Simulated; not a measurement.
# C6H8: results and run times by method

C6H8 (SMILES C1=CCC=CC1) has 14 atoms, and is taken here as neutral and with spin multiplicity 3, which need not be its ground state. A run at the ωB97/aug-pcseg-2 level (460 basis functions) took 6.6 min, on 4 threads of an Arm Neoverse V1. Every run below took under ten minutes.

Neighbour distances: C–C 1.33 to 1.49 Å, C–H 1.09 to 1.10 Å. Single points, run with an electronic-structure code. Settings: unrestricted. Hardware for each run: 4 threads of an Arm Neoverse V1.
- SVWN5 (def2-SVPD, 184 functions; also forces): 41 s; energy −230.92560 hartree, dipole 0.01 D
- ωB97 (aug-pcseg-2, 460 functions): 6.6 min; energy −233.28929 hartree

No ratio is drawn from the two times, since the runs differ in settings.

The ωB97/aug-pcseg-2 run was launched with `dft run in.yaml --threads 4 --pin off --events-out ev --progress --plain --max-ram 10444MiB`.

Each time is the wall time of a single run on a host shared with other jobs, which makes it rough. The times of the program are those of a development build of December 2026. Unless noted, its times include a search for a lower state from other starts. The results hold for the settings shown, and need not be converged.
